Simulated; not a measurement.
# The cost of calculations on C3H6GaN

C3H6GaN (SMILES [GaH2][CH]1C=NC1) has 11 atoms, and is taken here as neutral and with spin multiplicity 1. A run at the CCSD(T)/def2-TZVPP level (256 basis functions) took 3.8 min, on 4 threads of an Arm Neoverse V1. Every run below took under five minutes.

Neighbour distances include: Ga–C 1.98 Å, C–N 1.28 to 1.48 Å, C–C 1.50 to 1.55 Å, Ga–H 1.57 Å. Single points, run with an electronic-structure code. Each one ran with 4 threads of an Arm Neoverse V1.

| Method | Basis | Energy (hartree) | Correlation energy (hartree) | HOMO–LUMO gap (eV) | Dipole (D) | Wall time | Notes |
| --- | --- | --- | --- | --- | --- | --- | --- |
| LDA | def2-TZVPP (256 functions) | −2092.94208 | – | 3.05 | – | 1.4 s |  |
| revPBE-D4 | def2-TZVPP (256 functions) | −2097.35636 | – | 3.26 | – | 2.5 s |  |
| B97M-V | def2-TZVPP (256 functions) | −2097.14461 | – | 3.63 | – | 12 s |  |
| r²SCAN-D4 | def2-TZVPP (256 functions) | −2097.40221 | – | 3.70 | 2.30 | 6.0 s | also forces |
| HSE06-D4 | def2-TZVPP (256 functions) | −2097.05158 | – | 4.59 | – | 4.1 s |  |
| PBE0-D4 | def2-TZVPP (256 functions) | −2097.06248 | – | 5.36 | – | 3.8 s |  |
| r²SCANh-D4 | def2-TZVPP (256 functions) | −2097.38280 | – | 4.50 | – | 6.5 s |  |
| B2PLYP | def2-TZVPP (256 functions) | −2096.99703 | – | – | – | 7.0 s | 13 frozen orbitals |
| MP2 | def2-QZVPP (497 functions) | −2096.03279 | −1.21260 | – | – | 32 s | 13 frozen orbitals |
| RPA@PBE | def2-TZVPP (256 functions) | −2096.18040 | −1.47910 | – | – | 6.5 s | 13 frozen orbitals |
| CCSD(T) | def2-TZVPP (256 functions) | −2095.76224 | −0.99026 | – | – | 3.8 min | 13 frozen orbitals |

On like hardware and at like settings, B2PLYP/def2-TZVPP took about 4.8 times as long as LDA/def2-TZVPP, RPA@PBE/def2-TZVPP about 4.5 times and CCSD(T)/def2-TZVPP about 160 times. No ratio to LDA/def2-TZVPP is drawn for r²SCAN-D4/def2-TZVPP or MP2/def2-QZVPP, since the runs differ in settings.

The CCSD(T)/def2-TZVPP run was launched with `dft run in.yaml --threads 4 --pin off --events-out ev --progress --plain --max-ram 10444MiB`.

Each time is the wall time of a single run on a host shared with other jobs, which makes it rough. The program was a development build of December 2026, and later builds may differ in speed. Unless noted, its times include a search for a lower state from other starts. The results hold for the settings shown, and need not be converged.
